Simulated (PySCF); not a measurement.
What B97-2 and PBE0 cost for C3H8BNOS

C3H8BNOS (SMILES CC#[N+][BH-](O)SC) has 15 atoms, and is taken here as neutral and with spin multiplicity 1. A TDDFT calculation at the PBE0/def2-SVPD level (214 basis functions) finished in 39 s in PySCF, on 1 thread of an Arm Neoverse V1.

Neighbour distances include: C–S 1.82 Å, B–S 1.95 Å, C–N 1.15 Å, B–O 1.38 Å. TDDFT calculations with polarisability, run with PySCF 2.14.0 (with in-house routines). Settings: density fitting. Each one ran with 1 thread of an Arm Neoverse V1.

Method  Basis                      Lowest singlet excitation (eV)  HOMO–LUMO gap (eV)  Wall time  Notes
B97-2   IGLO-II (215 functions)    3.61                            4.53                34 s       6 singlets and 5 triplets
PBE0    def2-SVPD (214 functions)  3.78                            4.87                39 s       6 singlets and 2 triplets; also fields on a grid

No ratio is drawn from the two times, since the runs differ in settings.

Each time is the wall time of a single run on a host shared with other jobs, which makes it rough. The results hold for the settings shown, and need not be converged.
